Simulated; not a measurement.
# How long does MP2 take for C3H8F3HfN?

C3H8F3HfN has 16 atoms, and is taken here with a charge of +1 and with spin multiplicity 2. A run at the MP2/def2-QZVPP level (720 basis functions) took 12 s, on one NVIDIA H100 GPU and 2 threads of an AMD EPYC 7R13 (Zen 3). Every run below took under a minute.

Neighbour distances include: Hf–F 1.91 to 1.92 Å, Hf–N 2.01 Å, Hf–C 2.96 to 3.12 Å, C–N 1.45 Å. Single points, computed with an electronic-structure code. Settings: unrestricted; core potential. Hardware for each run: one NVIDIA H100 GPU and 2 threads of an AMD EPYC 7R13 (Zen 3).

| Method | Basis | Energy (hartree) | Correlation energy (hartree) | Wall time | Notes |
| --- | --- | --- | --- | --- | --- |
| PBE-D4 | def2-TZVPP (385 functions) | −521.14132 | – | 8.5 s |  |
| r²SCAN-D4 | def2-TZVPP (385 functions) | −521.42790 | – | 7.5 s |  |
| B3LYP-D4 | def2-TZVPP (385 functions) | −521.66225 | – | 8.0 s |  |
| PBE0-D4 | def2-TZVPP (385 functions) | −521.11798 | – | 7.0 s |  |
| ωB97M-V | def2-TZVPP (385 functions) | −521.37755 | – | 15 s |  |
| B2PLYP | def2-TZVPP (385 functions) | −521.20413 | – | 8.5 s | 7 frozen orbitals |
| MP2 | def2-TZVPP (385 functions) | −520.48370 | −1.75979 | 5.0 s | 7 frozen orbitals |
| MP2 | def2-QZVPP (720 functions) | −520.67257 | −1.92546 | 12 s | 7 frozen orbitals |

No ratio to PBE-D4/def2-TZVPP is drawn for the higher levels, because of different settings or searches for a lower state.

The MP2/def2-QZVPP run was launched with `dft run in.yaml --threads 2 --pin off --events-out ev --progress --plain --max-ram 22528MiB --backend cuda --devices 0, --max-vram 18GiB`.

Times are wall-clock times, each measured once on a host shared with other jobs, which makes it rough. Other jobs may have used the GPU too. The program was a development build of December 2026, and later builds may differ in speed. Unless noted, its times include a search for a lower state from other starts. Results belong to these settings; their convergence is not shown here.
